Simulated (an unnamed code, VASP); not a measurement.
# How long does r²SCAN take for LiNbGeO5?

The system is a periodic cell of composition LiNbGeO5. A run at the r²SCAN level (32 atoms, 3×4×3 k mesh) needed 78 s in the unnamed code, on 1 thread of an Intel Xeon 6975P-C (Granite Rapids).

Cell: 32 atoms, space group Pnma, edges of 7.822, 6.739 and 7.524 Å, angles of 90°, 12.39 Å³ per atom. Single points with forces, stress, populations, fields on a grid and field gradients, run with the unnamed code. Settings: a 3×4×3 k mesh; no spin polarisation. Each run used 1 thread of an Intel Xeon 6975P-C (Granite Rapids).
- PBE (plane waves to 420 eV with PAW): 42 s; gap 3.54 eV, pressure 1.8 GPa, largest force 0.834 eV/Å
- r²SCAN (plane waves to 500 eV with PAW): 78 s; gap 3.99 eV, pressure −3.3 GPa, largest force 0.760 eV/Å

No cost ratio is given, since the runs differ in settings. The forces show that the atoms are well away from equilibrium.

The cell is the same as above. Single point with forces, stress and field gradients, computed with VASP 6.6.1. Settings: plane waves to 720 eV with PAW (Ge_d, Li_sv, Nb_sv, O); a 3×4×3 k mesh; no spin polarisation. r²SCAN result: gap 3.97 eV, pressure −3.2 GPa, largest force 0.714 eV/Å.

The forces show that the atoms are well away from equilibrium.

The r²SCAN (unnamed code) run was launched with `dft run input.yaml --threads 1 --pin off --max-ram 2560MiB --backend cpu --events-out ev --progress --plain --runs-dir out`.

Times are wall-clock times, each measured once on a shared host, where other jobs can slow it. The times of the unnamed code are those of a development build of December 2026. Gaps are read on the k mesh, which can miss the band edges. The results hold for the settings shown, and need not be converged.
